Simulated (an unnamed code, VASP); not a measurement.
What r²SCAN cost for OsGe

The system is a crystal of composition OsGe. A run at the r²SCAN level (4 atoms, 10×10×7 k mesh) took 9.5 min in VASP, with 1 MPI rank on an Intel Xeon Platinum 8488C (Sapphire Rapids).

Cell: 4 atoms, space group P6_3/mmc, edges of 4.199, 4.199 and 4.934 Å, angles of 90°, 90° and 120°, 18.83 Å³ per atom. Single point with forces, stress and populations, computed with the unnamed code. Settings: all-electron LAPW; a 9×9×5 k mesh; no spin polarisation; PBEsol. Result: no gap, pressure −0.8 GPa.

Another cell: 4 atoms, space group P6_3/mmc, edges of 3.722, 3.722 and 5.107 Å, angles of 90°, 90° and 60°, 15.32 Å³ per atom. Single point with forces and stress, run with VASP 6.6.1. Settings: plane waves to 660 eV with PAW (Ge_d, Os); a 10×10×7 k mesh; no spin polarisation. r²SCAN took 9.5 min with 1 MPI rank on an Intel Xeon Platinum 8488C (Sapphire Rapids). Result: no gap, pressure 18.9 GPa.

The time of r²SCAN includes a first step with PBE, which took 2.8 min.

Each step of the r²SCAN run was launched with:
    mpirun -np 1 vasp_std > vasp.out

Each time is the wall time of a single run on a host shared with other jobs, which makes it rough. The unnamed code was a development build of December 2026. The results hold for the settings shown, and need not be converged.
